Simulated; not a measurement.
# What PBE and PBE0 cost for C6H14MoO4

C6H14MoO4 has 25 atoms, and is taken here with a charge of +1 and with spin multiplicity 2. A run at the PBE0-D4/def2-TZVP level (434 basis functions) took 1.9 min, on 4 threads of an Arm Neoverse V2. Every run below took under five minutes.

Neighbour distances: Mo–O 1.71 to 1.87 Å, C–O 1.44 Å, C–C 1.53 Å, C–H 1.11 Å. Single points, computed with an electronic-structure code. Settings: def2-TZVP (434 functions); unrestricted; no search from other starts; core potential. Hardware for each run: 4 threads of an Arm Neoverse V2.

| Method | Energy (hartree) | Wall time | Notes |
| --- | --- | --- | --- |
| PBE-D4 | −605.66589 | 50 s | started from an earlier run |
| B97M-V | −606.14383 | 4.3 min | started from an earlier run |
| PBE0-D4 | −605.58671 | 1.9 min |  |

No ratio to PBE-D4 is drawn for B97M-V or PBE0-D4, because of different settings or a start from an earlier run.

The PBE0-D4 run was launched with `dft run in.yaml --threads 4 --pin off --events-out ev --progress --plain --max-ram 6963MiB`.

Times are wall-clock times, each measured once on a host shared with other jobs, which makes it rough. The times of the program are those of a development build of December 2026. The results hold for the settings shown, and need not be converged.
